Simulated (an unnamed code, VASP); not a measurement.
# How long does r²SCAN take for Ti19W?

The system is a slab of composition Ti19W. A relaxation of the atoms at the r²SCAN+rVV10 level (20 atoms, 9×9×1 k mesh) took 4.4 min in the unnamed code, on 4 threads of an Intel Xeon Platinum 8559C (Emerald Rapids).

Starting cell: 20 atoms, edges of 5.848, 5.848 and 21.276 Å, angles of 90°, 90° and 120°. Relaxation of the atoms, computed with the unnamed code. Further output: fields on a grid. Settings: plane waves to 500 eV with PAW (an earlier set); a 9×9×1 k mesh; no spin polarisation. r²SCAN+rVV10 took 4.4 min on 4 threads of an Intel Xeon Platinum 8559C (Emerald Rapids). Result: no gap.

Another structure of this composition: 20 atoms, edges of 5.872, 5.872 and 21.315 Å, angles of 90°, 90° and 120°. Single point with forces and stress, run with VASP 6.6.1. Settings: plane waves to 400 eV with PAW (Ti_sv, W_sv); a 12×12×1 k mesh; no spin polarisation; PBE. Result: no gap, largest force 0.020 eV/Å.

The r²SCAN+rVV10 run was launched with `dft run input.yaml --threads 4 --pin off --max-ram 10240MiB --backend cpu --events-out ev --progress --plain --runs-dir out`.

Each time is the wall time of a single run on a host shared with other jobs, which makes it rough. The times of the unnamed code are those of a development build of December 2026. The results hold for the settings shown, and need not be converged.
